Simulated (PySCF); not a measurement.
# C2H9AsSi at 5 levels of theory: results, times and hardware

C2H9AsSi (SMILES CC[SiH2][AsH2]) has 13 atoms, and is taken here as neutral and with spin multiplicity 1. An NMR calculation at the B3LYP/pcSseg-1 level (144 basis functions) took 13 s in PySCF, on 1 thread of an Arm Neoverse V1.

Neighbour distances include: Si–As 2.38 Å, Si–C 1.89 Å, C–C 1.53 Å, As–H 1.53 Å. NMR calculations, computed with PySCF 2.14.0 (with in-house routines). Settings: pcSseg-1 (144 functions); density fitting. Each run used 1 thread of an Arm Neoverse V1.

| Method | Mean C shielding (ppm) | Mean H shielding (ppm) | HOMO–LUMO gap (eV) | Wall time |
| --- | --- | --- | --- | --- |
| KT2 | 173.2 | 29.20 | 5.72 | 18 s |
| PBE | 170.5 | 29.21 | 5.77 | 18 s |
| B3LYP | 169.9 | 29.47 | 7.22 | 13 s |
| B97-2 | 174.7 | 29.46 | 7.41 | 13 s |
| PBE0 | 176.1 | 29.33 | 7.66 | 13 s |

On like hardware and at like settings, B3LYP took about 0.72 times as long as PBE. A ratio under one can come from fewer iterations or a quieter host. No ratio to PBE is drawn for B97-2 or PBE0, because of possibly different loads on the hosts.

Each time is the wall time of a single run on a host shared with other jobs, which makes it rough. Results belong to these settings; their convergence is not shown here.
